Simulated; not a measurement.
# C5H5BOSe: results and run times by method

C5H5BOSe (SMILES Bc1cc[se]c1C=O) has 13 atoms, and is taken here as neutral and with spin multiplicity 1. A run at the CCSD(T)/def2-SVP level (155 basis functions) took 2.8 min, on 2 threads of an Intel Xeon at 2.5 GHz (Skylake/Cascade Lake).

Neighbour distances include: C–Se 1.87 Å, C–O 1.21 Å, C–C 1.37 to 1.47 Å, B–C 1.54 Å. Single points, computed with an electronic-structure code. Each run used 2 threads of an Intel Xeon at 2.5 GHz (Skylake/Cascade Lake).

| Method | Basis | Energy (hartree) | Correlation energy (hartree) | Wall time | Notes |
| --- | --- | --- | --- | --- | --- |
| MP2 | def2-TZVPP (335 functions) | −2693.09061 | −1.38740 | 55 s | 16 frozen orbitals |
| CCSD(T) | def2-SVP (155 functions) | −2692.30564 | −1.23049 | 2.8 min | 16 frozen orbitals |

No ratio is drawn from the two times, since the runs differ in settings.

Another geometry was used too. Neighbour distances include: C–Se 1.85 to 1.87 Å, C–O 1.21 Å, C–C 1.36 to 1.44 Å, B–C 1.54 Å. Single point, computed with an electronic-structure code. Settings: def2-SVP (155 functions); no search from other starts. r²SCAN-D4 took 8.4 s on 2 threads of an Intel Xeon at 2.5 GHz (Skylake/Cascade Lake). Result: energy −2694.44529 hartree, HOMO–LUMO gap 2.76 eV.

The CCSD(T)/def2-SVP run was launched with `dft run input.yaml --threads 2 --pin off --max-ram 5220MiB --events-out events.jsonl --progress --plain --runs-dir runs`.

Each time is the wall time of a single run on a host shared with other jobs, which makes it rough. The times of the program are those of a development build of December 2026. Unless noted, its times include a search for a lower state from other starts. The results hold for the settings shown, and need not be converged.
